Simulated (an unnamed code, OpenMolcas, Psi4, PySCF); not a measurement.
# Si2NH6F: results and run times by method

Si2NH6F (SMILES F[SiH2]N[SiH3]) has 10 atoms, and is taken here as neutral and with spin multiplicity 1. A run at the CCSD(T)/def2-QZVPP level (434 basis functions) took 13 s in the unnamed code, on one NVIDIA H100 GPU and 2 threads of an AMD EPYC 7R13 (Zen 3).

Neighbour distances: Si–F 1.60 Å, Si–N 1.71 to 1.73 Å, Si–H 1.48 to 1.49 Å, N–H 1.01 Å. Single points, computed with the unnamed code.

| Method | Basis | Energy (hartree) | Correlation energy (hartree) | HOMO–LUMO gap (eV) | Dipole (D) | Wall time | Hardware | Notes |
| --- | --- | --- | --- | --- | --- | --- | --- | --- |
| LDA | def2-TZVPP (230 functions) | −733.93688 | – | 5.82 | – | 2.0 s | 2 threads, AMD EPYC 7R13 (Zen 3) |  |
| BLYP-D4 | def2-TZVPP (230 functions) | −737.36500 | – | 5.91 | – | 2.3 s | 2 threads, AMD EPYC 7R13 (Zen 3) |  |
| B97M-V | def2-TZVPP (230 functions) | −737.19683 | – | 6.51 | – | 9.0 s | 2 threads, AMD EPYC 7R13 (Zen 3) |  |
| r²SCAN | def2-TZVPP (230 functions) | −737.26409 | – | – | 1.69 | 6.0 s | 2 threads, AMD EPYC 7R13 (Zen 3) | density fitting; also forces |
| BHLYP-D4 | def2-TZVPP (230 functions) | −737.33898 | – | 10.21 | – | 3.6 s | 2 threads, AMD EPYC 7R13 (Zen 3) |  |
| HSE06-D4 | def2-TZVPP (230 functions) | −736.96509 | – | 7.36 | – | 5.5 s | 2 threads, AMD EPYC 7R13 (Zen 3) |  |
| PBE0-D4 | def2-TZVPP (230 functions) | −736.98610 | – | 8.13 | – | 4.1 s | 2 threads, AMD EPYC 7R13 (Zen 3) |  |
| B2PLYP | def2-TZVPP (230 functions) | −737.05454 | – | – | – | 7.0 s | 2 threads, AMD EPYC 7R13 (Zen 3) | 12 frozen orbitals |
| RPA@PBE | def2-TZVPP (230 functions) | −736.60879 | −1.20013 | – | – | 5.5 s | 2 threads, AMD EPYC 7R13 (Zen 3) | 12 frozen orbitals |
| CCSD(T) | def2-TZVPP (230 functions) | −736.24422 | −0.77735 | – | – | 2.0 s | 1 × NVIDIA H100 + 2 threads, AMD EPYC 7R13 (Zen 3) | 12 frozen orbitals |
| CCSD(T) | def2-QZVPP (434 functions) | −736.32579 | −0.83213 | – | – | 13 s | 1 × NVIDIA H100 + 2 threads, AMD EPYC 7R13 (Zen 3) | 12 frozen orbitals |

With matching settings and hardware, B97M-V/def2-TZVPP took about 4.0 times as long as BLYP-D4/def2-TZVPP. No ratio to BLYP-D4/def2-TZVPP is drawn for the other higher levels, because of different hardware or settings or possibly different loads on the hosts.

Neighbour distances: Si–F 1.60 Å, Si–N 1.71 to 1.73 Å, Si–H 1.48 to 1.49 Å, N–H 1.01 Å. Single points, computed with PySCF 2.14.0.

| Method | Basis | Energy (hartree) | Correlation energy (hartree) | HOMO–LUMO gap (eV) | Dipole (D) | Hardware | Notes |
| --- | --- | --- | --- | --- | --- | --- | --- |
| PBE | cc-pVDZ (94 functions) | −736.78990 | – | 6.17 | 1.68 | 1 thread, Intel Xeon at 2.7 GHz |  |
| r²SCAN | cc-pVDZ (94 functions) | −737.14424 | – | 6.93 | 1.74 | 1 thread, Intel Xeon at 2.7 GHz |  |
| B3LYP | cc-pVDZ (94 functions) | −737.31458 | – | 7.98 | 1.76 | 1 thread, Intel Xeon at 2.7 GHz |  |
| B2PLYP | cc-pVDZ (94 functions) | −736.88628 | – | – | – | 1 thread, Intel Xeon at 2.7 GHz | 12 frozen orbitals |
| MP2 | aug-cc-pVDZ (154 functions) | −735.96716 | −0.59708 | – | – | 1 thread, Intel Xeon Platinum 8259CL (Cascade Lake) | 12 frozen orbitals |
| CCSD(T) | cc-pVDZ (94 functions) | −735.96705 | −0.61760 | – | – | 1 thread, Intel Xeon at 2.7 GHz | 12 frozen orbitals |

The geometry is the same as just above. Single points, run with OpenMolcas 26.06. Settings: cc-pVDZ (94 functions). Each one ran with 1 thread of an AMD EPYC 7R43 (Zen 3).

| Method | Energy (hartree) | Correlation energy (hartree) | HOMO–LUMO gap (eV) | Dipole (D) | Notes |
| --- | --- | --- | --- | --- | --- |
| PBE | −736.78990 | – | 6.17 | 1.68 | also forces |
| r²SCAN | −737.14427 | – | 6.93 | 1.74 | also forces |
| HF | −735.34945 | – | 15.16 | 1.97 | also forces |
| B3LYP | −737.31458 | – | 7.98 | 1.76 | also forces |
| B2PLYP | −736.88628 | – | – | – | 12 frozen orbitals |
| MP2 | −735.90724 | −0.55779 | – | – | 12 frozen orbitals |
| CCSD(T) | −735.96705 | −0.61760 | – | – | 12 frozen orbitals |

MP2 gives 90 % of the correlation energy of CCSD(T).

The geometry is the same as just above. Single points, computed with Psi4 1.11.

| Method | Basis | Energy (hartree) | Correlation energy (hartree) | HOMO–LUMO gap (eV) | Dipole (D) | Hardware | Notes |
| --- | --- | --- | --- | --- | --- | --- | --- |
| SVWN5 | cc-pVDZ (94 functions) | −733.81866 | – | 6.03 | 1.73 | 1 thread, AMD EPYC 9R45 (Zen 5) |  |
| HF | def2-SVP (94 functions) | −735.05198 | – | 15.34 | 1.93 | 1 thread, AMD EPYC 9R45 (Zen 5) | density fitting |
| B3LYP-D3(BJ) | def2-SVP (94 functions) | −737.03749 | – | 8.10 | 1.72 | 1 thread, Intel Xeon Platinum 8259CL (Cascade Lake) | density fitting |
| CCSD(T) | cc-pVDZ (94 functions) | −735.96705 | −0.61760 | – | – | 1 thread, AMD EPYC 9R45 (Zen 5) | 12 frozen orbitals |

No ratio to SVWN5/cc-pVDZ is drawn for B3LYP-D3(BJ)/def2-SVP or CCSD(T)/cc-pVDZ, since the runs differ in hardware or settings.

The CCSD(T)/def2-QZVPP run was launched with `dft run in.yaml --threads 2 --pin off --events-out ev --progress --plain --max-ram 20480MiB --backend cuda --devices 0, --max-vram 18GiB`.

Each time is the wall time of a single run on a host shared with other jobs, which makes it rough. Other jobs may have used the GPU too. The unnamed code was a development build of December 2026, and later builds may differ in speed. Unless noted, its times include a search for a lower state from other starts. Results belong to these settings; their convergence is not shown here.
